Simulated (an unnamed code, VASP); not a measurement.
What PBE and r²SCAN cost for NbS

The system is a crystal of composition NbS. A run at the r²SCAN level (4 atoms, 1×1×1 k mesh) took 41 s in VASP, with 1 MPI rank on an Intel Xeon Platinum 8375C (Ice Lake).

Starting cell: 4 atoms, space group P6_3/mmc, edges of 3.288, 3.288 and 6.679 Å, angles of 90°, 90° and 120°, 15.63 Å³ per atom. Relaxation of cell and atoms, run with the unnamed code. Settings: plane waves to 420 eV with PAW; an 18×18×8 k mesh; no spin polarisation; PBE-D3(BJ). Result: relaxed volume 15.10 Å³/atom, no gap.

Another cell: 4 atoms, space group P6_3/mmc, edges of 3.482, 3.482 and 5.147 Å, angles of 90°, 90° and 120°, 13.51 Å³ per atom. Single point with forces, stress, populations and fields on a grid, run with VASP 6.6.1. Settings: plane waves to 520 eV with PAW (Nb_sv, S); a 1×1×1 k mesh; spin-polarised. r²SCAN took 41 s with 1 MPI rank on an Intel Xeon Platinum 8375C (Ice Lake). Result: pressure 45.2 GPa.

The time of r²SCAN includes a first step with PBE, which took 11 s.

Each step of the r²SCAN run was launched with:
    mpirun -np 1 vasp_gam > vasp.out

Times are wall-clock times, each measured once on a host shared with other jobs, which makes it rough. The 1×1×1 mesh is coarse, and a denser one would cost more. Results belong to these settings; their convergence is not shown here.
